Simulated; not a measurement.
# How long does CCSD(T) take for C2H7N?

C2H7N (SMILES C[CH][NH3+]) has 10 atoms, and is taken here with a charge of +1 and with spin multiplicity 2. A run at the CCSD(T)/def2-SVP level (77 basis functions) finished in 27 s, on 1 thread of an AMD EPYC (Zen 3). Every run below took under a minute.

Neighbour distances: C–N 1.48 Å, C–C 1.47 Å, N–H 1.03 to 1.04 Å, C–H 1.09 to 1.11 Å. Single points, computed with an electronic-structure code. Settings: unrestricted. Each run used 1 thread of an AMD EPYC (Zen 3).

| Method | Basis | Energy (hartree) | Correlation energy (hartree) | Wall time | Notes |
| --- | --- | --- | --- | --- | --- |
| PBE0 | def2-TZVPD (174 functions) | −134.74988 | – | 20 s | also forces |
| MP2 | def2-TZVPP (191 functions) | −134.56850 | −0.53070 | 13 s | 3 frozen orbitals |
| CCSD(T) | def2-SVP (77 functions) | −134.37731 | −0.49015 | 27 s | 3 frozen orbitals |

No ratio to PBE0/def2-TZVPD is drawn for MP2/def2-TZVPP or CCSD(T)/def2-SVP, since the runs differ in settings.

Another geometry was used too. Neighbour distances: C–N 1.46 Å, C–C 1.46 Å, N–H 1.03 to 1.04 Å, C–H 1.07 to 1.10 Å. Single point, run with an electronic-structure code. Settings: def2-SVP (77 functions); unrestricted; no search from other starts. r²SCAN-D4 took 6.3 s on 1 thread of an AMD EPYC (Zen 3). Result: energy −134.67900 hartree.

The CCSD(T)/def2-SVP run was launched with `dft run input.yaml --threads 1 --pin off --max-ram 2610MiB --events-out events.jsonl --progress --plain --runs-dir runs`.

Times are wall-clock times, each measured once on a host shared with other jobs, which makes it rough. The program was a development build of December 2026, and later builds may differ in speed. Unless noted, its times include a search for a lower state from other starts. Results belong to these settings; their convergence is not shown here.
